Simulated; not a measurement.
How long does CCSD(T) take for C4H13AlO?

C4H13AlO (SMILES C[O+](C)[AlH-]([CH3])[CH3]) has 19 atoms, and is taken here as neutral and with spin multiplicity 1. A run at the CCSD(T)/def2-SVP level (153 basis functions) finished in 12 s, on 8 threads of an Intel Xeon Platinum 8259CL (Cascade Lake).

Neighbour distances include: Al–O 2.01 Å, Al–C 1.97 to 1.98 Å, C–O 1.42 Å, Al–H 1.61 Å. Single points, run with an electronic-structure code. Hardware for each run: 8 threads of an Intel Xeon Platinum 8259CL (Cascade Lake).

Method        Basis                       Energy (hartree)  Correlation energy (hartree)  HOMO–LUMO gap (eV)  Dipole (D)  Wall time  Notes
LDA           def2-TZVPP (379 functions)  −474.86217        –                             5.23                –           2.5 s
revPBE-D4     def2-TZVPP (379 functions)  −477.91386        –                             5.48                –           3.2 s
B97M-V        def2-TZVPP (379 functions)  −477.93790        –                             5.91                –           9.5 s
r²SCAN-D4     def2-TZVPP (379 functions)  −477.84518        –                             6.14                4.73        6.5 s      also forces
CAM-B3LYP-D4  def2-TZVPP (379 functions)  −477.90899        –                             9.72                –           4.6 s
HSE06-D4      def2-TZVPP (379 functions)  −477.59882        –                             6.77                –           4.3 s
PBE0-D4       def2-TZVPP (379 functions)  −477.62008        –                             7.54                –           4.8 s
B2PLYP        def2-TZVPP (379 functions)  −477.68310        –                             –                   –           7.0 s      10 frozen orbitals
MP2           def2-TZVPP (379 functions)  −476.98093        −1.05404                      –                   –           5.5 s      10 frozen orbitals
RPA@PBE       def2-TZVPP (379 functions)  −477.65892        −1.79701                      –                   –           7.0 s      10 frozen orbitals
CCSD(T)       def2-SVP (153 functions)    −476.53374        −0.95596                      –                   –           12 s       10 frozen orbitals

On like hardware and at like settings, B2PLYP/def2-TZVPP took about 2.8 times as long as LDA/def2-TZVPP, MP2/def2-TZVPP about 2.2 times and RPA@PBE/def2-TZVPP about 2.8 times. No ratio to LDA/def2-TZVPP is drawn for r²SCAN-D4/def2-TZVPP or CCSD(T)/def2-SVP, since the runs differ in settings.

The CCSD(T)/def2-SVP run was launched with:
    dft run in.yaml --threads 8 --pin off --events-out ev --progress --plain --max-ram 18278MiB

Times are wall-clock times, each measured once on a shared host, where other jobs can slow it. The program was a development build of December 2026, and later builds may differ in speed. Unless noted, its times include a search for a lower state from other starts. The results hold for the settings shown, and need not be converged.
